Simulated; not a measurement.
# How long does CCSD(T) take for C4H7NSSi?

C4H7NSSi (SMILES [SiH3]n1ccc(S)c1) has 14 atoms, and is taken here as neutral and with spin multiplicity 1. A run at the CCSD(T)/def2-SVP level (141 basis functions) took 12 s, on 2 threads of an Intel Xeon 6975P-C (Granite Rapids).

Neighbour distances include: C–S 1.77 Å, Si–N 1.78 Å, C–N 1.38 to 1.39 Å, C–C 1.38 to 1.43 Å. Single points, computed with an electronic-structure code. Hardware for each run: 2 threads of an Intel Xeon 6975P-C (Granite Rapids).
- PBE0 (def2-SVPD, 207 functions; also forces): 5.4 s; energy −898.21254 hartree, HOMO–LUMO gap 6.38 eV, dipole 2.86 D
- MP2 (def2-TZVPP, 337 functions; 15 frozen orbitals): 9.6 s; energy −897.69951 hartree, correlation energy −1.14133 hartree
- CCSD(T) (def2-SVP, 141 functions; 15 frozen orbitals): 12 s; energy −897.10265 hartree, correlation energy −1.01806 hartree

No ratio to PBE0/def2-SVPD is drawn for MP2/def2-TZVPP or CCSD(T)/def2-SVP, since the runs differ in settings.

Another geometry was used too. Neighbour distances include: C–S 1.76 Å, Si–N 1.75 Å, C–N 1.37 Å, C–C 1.36 to 1.42 Å. Single point, computed with an electronic-structure code. Settings: def2-SVP (141 functions); no search from other starts. r²SCAN-D4 took 1.7 s on 2 threads of an Intel Xeon 6975P-C (Granite Rapids). Result: energy −898.52362 hartree, HOMO–LUMO gap 4.60 eV.

The CCSD(T)/def2-SVP run was launched with `dft run input.yaml --threads 2 --pin off --max-ram 5220MiB --events-out events.jsonl --progress --plain --runs-dir runs`.

Each time is the wall time of a single run on a shared host, where other jobs can slow it. The times of the program are those of a development build of December 2026. Unless noted, its times include a search for a lower state from other starts. The results hold for the settings shown, and need not be converged.
